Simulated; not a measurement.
# What PBE and HSE06 cost for Ga64P64N

The system is a supercell of composition Ga64P64N with a charge of −1 per cell. A run at the HSE06 level (129 atoms, 1×1×1 shifted k mesh) needed 1.9 min, on one NVIDIA H100 GPU and 4 threads of an AMD EPYC 7R13 (Zen 3), building on an earlier run. Every run below took under five minutes.

Cell: 129 atoms, edges of 15.420 Å, angles of 60°, 20.10 Å³ per atom. Single points with forces, computed with an electronic-structure code. Settings: no spin polarisation. Hardware for each run: one NVIDIA H100 GPU and 4 threads of an AMD EPYC 7R13 (Zen 3).
- PBE (plane waves to 420 eV with PAW (an earlier set); 2×2×2 shifted mesh; started from an earlier run; also populations and analysis of states): 48 s; gap 1.01 eV, largest force 0.190 eV/Å
- r²SCAN (plane waves to 500 eV with PAW (an earlier set); 2×2×2 shifted mesh): 43 s; gap 1.19 eV, largest force 0.467 eV/Å
- HSE06 (plane waves to 420 eV with PAW (an earlier set); 1×1×1 shifted mesh; started from an earlier run; also populations and analysis of states): 1.9 min; gap 1.87 eV, largest force 0.446 eV/Å

No ratio to PBE is drawn for r²SCAN or HSE06, since the runs differ in settings.

Times are wall-clock times, each measured once on a shared host, where other jobs can slow it. Other jobs may have used the GPU too. The program was a development build of December 2026, and later builds may differ in speed. Gaps lie between the cell's highest filled and lowest empty level on the k mesh. The results hold for the settings shown, and need not be converged.
